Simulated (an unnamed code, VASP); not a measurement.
# Timings for GaAlAs2: PBE, G₀W₀@PBE and more

The system is a crystal of composition GaAlAs2. A run at the G₀W₀@PBE level (4 atoms, 6×6×4 k mesh) finished in 1.8 h in VASP, with 1 MPI rank on an Intel Xeon Platinum 8259CL (Cascade Lake).

Cell: 4 atoms, space group P-4m2, edges of 4.016, 4.016 and 5.662 Å, angles of 90°, 22.83 Å³ per atom. Single points, computed with VASP 6.6.1. Settings: no spin polarisation.

| Method | Basis | k mesh | Gap (eV) | Pressure (GPa) | Largest force (eV/Å) | Wall time | Hardware | Notes |
| --- | --- | --- | --- | --- | --- | --- | --- | --- |
| PBE | PAW (Al, As, Ga_d), 520 eV | 6×6×4 | 1.07 | 2.5 | 0.057 | 27 s | 1 MPI rank, AMD EPYC 9R45 (Zen 5) | also forces and stress |
| r²SCAN | PAW (Al, As, Ga_d), 520 eV | 6×6×4 | 1.46 | 0.0 | 0.014 | 1.9 min | 1 MPI rank, AMD EPYC 9R45 (Zen 5) | also forces and stress |
| HF | PAW (Al, As, Ga_d), 400 eV | 4×4×2 | 7.05 | 2.2 | 0.006 | 10 min | 1 MPI rank, Intel Xeon Platinum 8488C (Sapphire Rapids) | also forces, stress and fields on a grid |
| HSE06 | PAW (Al, As, Ga_d), 400 eV | 4×4×4 | 1.87 | 0.2 | 0.032 | 18 min | 1 MPI rank, Intel Xeon | also forces and stress |
| PBE0 | PAW (Al, As, Ga_d), 400 eV | 4×4×4 | 2.52 | 0.0 | 0.022 | 23 min | 1 MPI rank, AMD EPYC (Zen 5) | also forces and stress |
| G₀W₀@LDA | PAW (Al_GW, As_GW, Ga_d_GW), 500 eV | 4×4×2 | 1.68 | – | – | 18 min | 1 MPI rank, AMD EPYC (Zen 5) | 356 bands; screening to 140 eV; PRECFOCK = Fast |
| G₀W₀@PBE | PAW (Al_GW, As_GW, Ga_d_GW), 500 eV | 6×6×4 | 1.79 | – | – | 1.8 h | 1 MPI rank, Intel Xeon Platinum 8259CL (Cascade Lake) | 161 bands; screening to 80 eV; PRECFOCK = Fast |
| G₀W₀@r²SCAN | PAW (Al_GW, As_GW, Ga_d_GW), 500 eV | 4×4×2 | 1.98 | – | – | 21 min | 1 MPI rank, AMD EPYC (Zen 5) | 356 bands; screening to 140 eV; PRECFOCK = Fast |

With matching settings and hardware, r²SCAN took about 4.2 times as long as PBE. No ratio to PBE is drawn for the other higher levels, since the runs differ in hardware and settings. From PBE to r²SCAN the gap goes from 1.07 to 1.46 eV. The 1.68 eV of G₀W₀@LDA is a quasiparticle gap; its starting point has 0.89 eV. The times of r²SCAN, HF, HSE06 and PBE0 include a first step with PBE, which took 23 s, 9.8 s, 16 s and 15 s. Of the 21 min for G₀W₀@r²SCAN, the GW step itself took 12 min.

The cell is the same as above. Single points, computed with the unnamed code. Settings: no spin polarisation.

| Method | Basis | k mesh | Gap (eV) | Pressure (GPa) | Largest force (eV/Å) | Notes |
| --- | --- | --- | --- | --- | --- | --- |
| PBE | PAW, 420 eV | 6×6×4 | 1.07 | 2.3 | 0.054 | also forces, stress and bands on a path |
| r²SCAN | PAW, 500 eV | 6×6×4 | 1.47 | 0.0 | 0.004 | also forces, stress and bands on a path |
| HSE06 | PAW, 420 eV | 4×4×2 | 1.87 | 0.4 | 0.028 | also forces and stress |
| G₀W₀@PBE | PAW, 420 eV | 4×4×2 | 1.69 | – | – | 630 empty bands; screening to 210 eV; contour deformation |

No ratio to PBE is drawn for r²SCAN, HSE06 or G₀W₀@PBE, since the runs differ in hardware or settings. The 1.69 eV of G₀W₀@PBE is a quasiparticle gap; its starting point has 1.07 eV.

Starting cell: 4 atoms, space group P-4m2, edges of 4.014, 4.014 and 5.673 Å, angles of 90°, 22.85 Å³ per atom. Relaxation of cell and atoms, computed with the unnamed code. Settings: plane waves to 500 eV with PAW; an 8×8×6 k mesh; no spin polarisation; r²SCAN. Result: relaxed volume 22.83 Å³/atom, gap 1.47 eV.

Each step of the G₀W₀@PBE (VASP) run was launched with `mpirun -np 1 vasp_std > vasp.out`.

Times are wall-clock times, each measured once on a shared host, where other jobs can slow it. The unnamed code was a development build of December 2026. Gaps are read on the k mesh, which can miss the band edges. The results hold for the settings shown, and need not be converged.
